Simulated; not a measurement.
# GeH3Cl2F at 2 levels of theory: results, times and hardware

GeH3Cl2F has 7 atoms, and is taken here as neutral and with spin multiplicity 1. A geometry optimisation at the PBE0-D4/def2-SVP level (97 basis functions) needed 61 s, on 2 threads of an Arm Neoverse V1.

Neighbour distances at the start: Ge–Cl 2.13 Å, Ge–F 1.71 Å, Ge–H 1.52 Å, H–H 0.72 Å. No bond of normal length joins GeHCl2F and H2, which come within 2.13 Å. Geometry optimisation, computed with an electronic-structure code. Settings: def2-SVP (97 functions). PBE0-D4 took 61 s on 2 threads of an Arm Neoverse V1. Result: energy −3097.84902 hartree, dipole 2.09 D.

Neighbour distances at the start: Ge–Cl 2.15 Å, Ge–F 1.71 Å, Ge–H 1.53 Å, H–H 0.72 Å. No bond of normal length joins GeHCl2F and H2, which come within 2.13 Å. Geometry optimisation, computed with an electronic-structure code. Settings: def2-SVP (97 functions). PBE took 27 s on 2 threads of an Arm Neoverse V1. Result: energy −3097.71075 hartree, dipole 1.76 D.

The PBE0-D4 run was launched with `dft run input.yaml --threads 2 --pin off --max-ram 3072MiB --backend cpu --events-out ev --progress --plain --runs-dir out`.

Times are wall-clock times, each measured once on a host shared with other jobs, which makes it rough. The program was a development build of December 2026, and later builds may differ in speed. Unless noted, its times include a search for a lower state from other starts. Results belong to these settings; their convergence is not shown here.
